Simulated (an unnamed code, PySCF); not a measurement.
# What r²SCAN cost for C3H6B2F2O

C3H6B2F2O (SMILES BOB(F)C1CC1F) has 14 atoms, and is taken here as neutral and with spin multiplicity 1. An NMR calculation at the PBE0/pcSseg-1 level (166 basis functions) finished in PySCF.

Neighbour distances include: C–F 1.36 Å, B–F 1.35 Å, B–O 1.30 Å, C–C 1.48 to 1.52 Å. Single points, run with the unnamed code. Hardware for each run: 4 threads of an Arm Neoverse V2.
- r²SCAN-D4 (def2-SVP, 142 functions; no search from other starts): 1.4 s; energy −442.08496 hartree
- HF (STO-3G, 46 functions): 0.14 s; energy −434.51123 hartree

No ratio is drawn from the two times, since the runs differ in settings.

Another geometry was used too. Neighbour distances include: C–F 1.36 Å, B–F 1.34 Å, B–O 1.30 Å, C–C 1.48 to 1.52 Å. NMR calculation with field gradients, run with PySCF 2.14.0 (with in-house routines). Settings: pcSseg-1 (166 functions); density fitting; PBE0. Result: mean C shielding 154.0 ppm, mean H shielding 28.67 ppm, HOMO–LUMO gap 7.57 eV.

The r²SCAN-D4/def2-SVP run was launched with `dft run input.yaml --threads 4 --pin off --max-ram 7830MiB --events-out events.jsonl --progress --plain --runs-dir runs`.

Times are wall-clock times, each measured once on a host shared with other jobs, which makes it rough. The times of the unnamed code are those of a development build of December 2026. Unless noted, its times include a search for a lower state from other starts. Results belong to these settings; their convergence is not shown here.
